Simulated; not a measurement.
# What PBE and r²SCAN cost for Sr2CuGaSO3

The system is a crystal of composition Sr2CuGaSO3. A run at the r²SCAN level (16 atoms, 6×6×2 k mesh) took 92 s, on 1 thread of an Arm Neoverse V2.

Cell: 16 atoms, space group P4/nmm, edges of 3.903, 3.903 and 15.838 Å, angles of 90°, 15.08 Å³ per atom. Single points with forces, stress, populations and field gradients, run with an electronic-structure code. Settings: a 6×6×2 k mesh; no spin polarisation. Each run used 1 thread of an Arm Neoverse V2.

| Method | Basis | Gap (eV) | Pressure (GPa) | Largest force (eV/Å) | Wall time | Notes |
| --- | --- | --- | --- | --- | --- | --- |
| PBE | PAW, 420 eV | 0.54 | −0.1 | 0.049 | 45 s |  |
| r²SCAN | PAW, 500 eV | 0.98 | −3.4 | 0.353 | 92 s | also fields on a grid |

No cost ratio is given, since the runs differ in settings.

The r²SCAN run was launched with `dft run input.yaml --threads 1 --pin off --max-ram 2560MiB --backend cpu --events-out ev --progress --plain --runs-dir out`.

Times are wall-clock times, each measured once on a host shared with other jobs, which makes it rough. The times of the program are those of a development build of December 2026. Gaps are read on the k mesh, which can miss the band edges. The results hold for the settings shown, and need not be converged.
